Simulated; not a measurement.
# How long does CCSD(T) take for C2H7FSn?

C2H7FSn (SMILES C[CH2][SnH2][F]) has 11 atoms, and is taken here as neutral and with spin multiplicity 1. A run at the CCSD(T)/def2-TZVPP level (241 basis functions) needed 3.3 min, on 4 threads of an Arm Neoverse V1. Every run below took under five minutes.

Neighbour distances include: Sn–F 1.93 Å, Sn–C 2.14 Å, C–C 1.52 Å, Sn–H 1.71 Å. Single points, computed with an electronic-structure code. Settings: core potential. Each run used 4 threads of an Arm Neoverse V1.

| Method | Basis | Energy (hartree) | Correlation energy (hartree) | HOMO–LUMO gap (eV) | Dipole (D) | Wall time | Notes |
| --- | --- | --- | --- | --- | --- | --- | --- |
| LDA | def2-TZVPP (241 functions) | −392.90206 | – | 5.57 | – | 1.2 s |  |
| BLYP-D4 | def2-TZVPP (241 functions) | −394.55913 | – | 5.67 | – | 2.0 s |  |
| B97M-V | def2-TZVPP (241 functions) | −394.63129 | – | 6.19 | – | 9.0 s |  |
| r²SCAN-D4 | def2-TZVPP (241 functions) | −394.64915 | – | 6.36 | 3.03 | 4.7 s | also forces |
| CAM-B3LYP-D4 | def2-TZVPP (241 functions) | −394.58028 | – | 9.88 | – | 3.1 s |  |
| HSE06-D4 | def2-TZVPP (241 functions) | −394.46159 | – | 6.98 | – | 3.0 s |  |
| PBE0-D4 | def2-TZVPP (241 functions) | −394.47332 | – | 7.73 | – | 2.6 s |  |
| B2PLYP | def2-TZVPP (241 functions) | −394.31698 | – | – | – | 5.5 s | 7 frozen orbitals |
| MP2 | def2-QZVPP (463 functions) | −393.90457 | −1.20217 | – | – | 21 s | 7 frozen orbitals |
| RPA@PBE | def2-TZVPP (241 functions) | −394.11094 | −1.47659 | – | – | 6.0 s | 7 frozen orbitals |
| CCSD(T) | def2-TZVPP (241 functions) | −393.69233 | −1.00123 | – | – | 3.3 min | 7 frozen orbitals |

On like hardware and at like settings, B2PLYP/def2-TZVPP took about 4.4 times as long as LDA/def2-TZVPP, RPA@PBE/def2-TZVPP about 4.8 times and CCSD(T)/def2-TZVPP about 160 times. No ratio to LDA/def2-TZVPP is drawn for r²SCAN-D4/def2-TZVPP or MP2/def2-QZVPP, since the runs differ in settings.

The CCSD(T)/def2-TZVPP run was launched with `dft run in.yaml --threads 4 --pin off --events-out ev --progress --plain --max-ram 10444MiB`.

Each time is the wall time of a single run on a shared host, where other jobs can slow it. The program was a development build of December 2026, and later builds may differ in speed. Unless noted, its times include a search for a lower state from other starts. Results belong to these settings; their convergence is not shown here.
